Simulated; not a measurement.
# How long does CCSD(T) take for Mg2H2?

Mg2H2 has 4 atoms, and is taken here with a charge of +1 and with spin multiplicity 2. A run at the CCSD(T)/def2-TZVPP level (92 basis functions) needed 8.5 s, on 4 threads of an Arm Neoverse V1, building on an earlier run. Every run below took under ten seconds.

Neighbour distances: Mg–Mg 2.89 Å, Mg–H 1.73 Å. Single points, computed with an electronic-structure code. Settings: unrestricted. Each one ran with 4 threads of an Arm Neoverse V1.

| Method | Basis | Energy (hartree) | Correlation energy (hartree) | Wall time | Notes |
| --- | --- | --- | --- | --- | --- |
| PBE-D4 | def2-TZVP (76 functions) | −400.78437 | – | 0.60 s | no search from other starts; started from an earlier run |
| r²SCAN-D4 | def2-TZVP (76 functions) | −400.97742 | – | 1.6 s | no search from other starts; started from an earlier run |
| PBE0-D4 | def2-TZVP (76 functions) | −400.81958 | – | 0.70 s |  |
| CCSD(T) | def2-TZVPP (92 functions) | −400.50680 | −0.41761 | 8.5 s | 2 frozen orbitals; no search from other starts; started from an earlier run |

No ratio to PBE-D4/def2-TZVP is drawn for r²SCAN-D4/def2-TZVP, PBE0-D4/def2-TZVP or CCSD(T)/def2-TZVPP, because of different settings or a start from an earlier run.

The CCSD(T)/def2-TZVPP run was launched with `dft run in.yaml --threads 4 --pin off --events-out ev --progress --plain --max-ram 3916MiB`.

Each time is the wall time of a single run on a host shared with other jobs, which makes it rough. The program was a development build of December 2026, and later builds may differ in speed. Unless noted, its times include a search for a lower state from other starts. Results belong to these settings; their convergence is not shown here.
